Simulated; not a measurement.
# The cost of calculations on ScHf31HO64

The system is a supercell of composition ScHf31HO64 with a charge of +1 per cell. A run at the r²SCAN level (97 atoms, 1×1×1 k mesh) finished in 5.8 s, on one NVIDIA H100 GPU and 4 threads of an AMD EPYC 7R13 (Zen 3). Every run below took under a minute.

Cell: 97 atoms, edges of 10.323, 10.425 and 10.705 Å, angles of 90°, 99.7° and 90°, 11.71 Å³ per atom. Single points with forces, run with an electronic-structure code. Settings: spin-polarised; total moment held. Hardware for each run: one NVIDIA H100 GPU and 4 threads of an AMD EPYC 7R13 (Zen 3).

| Method | Basis | k mesh | Gap (eV) | Largest force (eV/Å) | Net moment (μB) | Wall time | Notes |
| --- | --- | --- | --- | --- | --- | --- | --- |
| PBE | PAW (an earlier set), 420 eV | 2×2×2 shifted | 0.03 | 0.024 | 1.00 | 38 s | started from an earlier run; also populations, field gradients and analysis of states |
| r²SCAN | PAW (an earlier set), 500 eV | 1×1×1 | 0.09 | 0.431 | 1.00 | 5.8 s |  |

No ratio is drawn from the two times, since the runs differ in settings.

Times are wall-clock times, each measured once on a host shared with other jobs, which makes it rough. Other jobs may have used the GPU too. The times of the program are those of a development build of December 2026. With spin, its times can include a search for a lower state. Gaps lie between the cell's highest filled and lowest empty level on the k mesh. Results belong to these settings; their convergence is not shown here.
